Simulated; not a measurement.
# Cd33Te32 at 2 levels of theory: results, times and hardware

The system is a supercell of composition Cd33Te32 with a charge of +1 per cell. A run at the HSE06 level (65 atoms, 1×1×1 shifted k mesh) finished in 2.7 min, on one NVIDIA H100 GPU and 11 threads of an AMD EPYC 7R13 (Zen 3).

Cell: 65 atoms, edges of 12.979 Å, angles of 90°, 33.63 Å³ per atom. Single point with forces, populations and analysis of states, run with an electronic-structure code. Settings: plane waves to 420 eV with PAW; a 1×1×1 shifted k mesh; spin-polarised; symmetry off. HSE06 took 2.7 min on one NVIDIA H100 GPU and 11 threads of an AMD EPYC 7R13 (Zen 3). Result: largest force 0.140 eV/Å.

At one k point in this cell, the results of HSE06 may be off.

Starting cell: 65 atoms, edges of 12.979 Å, angles of 90°, 33.63 Å³ per atom. Its atoms' positions may differ from those above. Relaxation of the atoms, run with an electronic-structure code. Further output: populations. Settings: plane waves to 420 eV with PAW; a 1×1×1 shifted k mesh; spin-polarised; symmetry off. PBEsol took 34 s on one NVIDIA H100 GPU and 11 threads of an AMD EPYC 7R13 (Zen 3). Result: gap 0.15 eV, net moment 1.00 μB.

The HSE06 run was launched with `dft run in.yaml --threads 11 --pin off --max-ram 161500MiB --runs-dir r --events-out ev --progress --plain --backend cuda --devices 0, --max-vram 75GiB`.

Each time is the wall time of a single run on a host shared with other jobs, which makes it rough. Other jobs may have used the GPU too. The times of the program are those of a development build of December 2026. With spin, its times can include a search for a lower state. Gaps lie between the cell's highest filled and lowest empty level on the k mesh. The results hold for the settings shown, and need not be converged.
